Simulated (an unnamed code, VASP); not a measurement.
# LuAlP2 at 2 levels of theory: results, times and hardware

The system is a crystal of composition LuAlP2. A relaxation of cell and atoms at the r²SCAN+rVV10 level (8 atoms, 6×6×6 k mesh) needed 54 s in the unnamed code, on 4 threads of an Arm Neoverse V2.

Starting cell: 8 atoms, space group I4/mcm, edges of 5.681 Å, angles of 107.6°, 107.6° and 113.3°, 17.58 Å³ per atom. Relaxation of cell and atoms, run with the unnamed code. Settings: plane waves to 500 eV with PAW; a 6×6×6 k mesh; no spin polarisation. r²SCAN+rVV10 took 54 s on 4 threads of an Arm Neoverse V2. Result: relaxed volume 18.08 Å³/atom, no gap.

The cell is the same as at the start above. Single point with forces and stress, run with VASP 6.6.1. Settings: plane waves to 600 eV with PAW (Al, Lu, P); a 4×4×4 k mesh; no spin polarisation; PBEsol. Result: no gap, pressure 0.3 GPa, largest force 0.005 eV/Å.

The r²SCAN+rVV10 run was launched with `dft run input.yaml --threads 4 --pin off --max-ram 4608MiB --backend cpu --events-out ev --progress --plain --runs-dir out`.

Times are wall-clock times, each measured once on a shared host, where other jobs can slow it. The unnamed code was a development build of December 2026, and later builds may differ in speed. The results hold for the settings shown, and need not be converged.
